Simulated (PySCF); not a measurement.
# Timings for C2H8O3SSi: KT2 and PBE0

C2H8O3SSi (SMILES C[SiH2]CS(=O)(=O)O) has 15 atoms, and is taken here as neutral and with spin multiplicity 1. An NMR calculation at the PBE0/pcSseg-1 level (173 basis functions) took 88 s in PySCF, on 1 thread of an Intel Xeon at 2.5 GHz. Every run below took under five minutes.

Neighbour distances include: S–O 1.43 to 1.63 Å, C–S 1.76 Å, Si–C 1.89 to 1.90 Å, Si–H 1.46 to 1.48 Å. NMR calculation with field gradients and fields on a grid, run with PySCF 2.14.0 (with in-house routines). Settings: pcSseg-1 (173 functions); density fitting. PBE0 took 88 s on 1 thread of an Intel Xeon at 2.5 GHz. Result: mean C shielding 169.4 ppm, mean H shielding 29.10 ppm, HOMO–LUMO gap 9.28 eV.

Another geometry was used too. Neighbour distances include: S–O 1.43 to 1.62 Å, C–S 1.76 Å, Si–C 1.89 to 1.90 Å, Si–H 1.46 to 1.48 Å. NMR calculation, run with PySCF 2.14.0 (with in-house routines). Settings: pcSseg-1 (173 functions); density fitting; continuum solvent, acetone. KT2 took 18 s on 1 thread of an Intel Xeon 6975P-C (Granite Rapids). Result: mean C shielding 165.1 ppm, mean H shielding 28.80 ppm, HOMO–LUMO gap 7.27 eV.

Each time is the wall time of a single run on a shared host, where other jobs can slow it. Results belong to these settings; their convergence is not shown here.
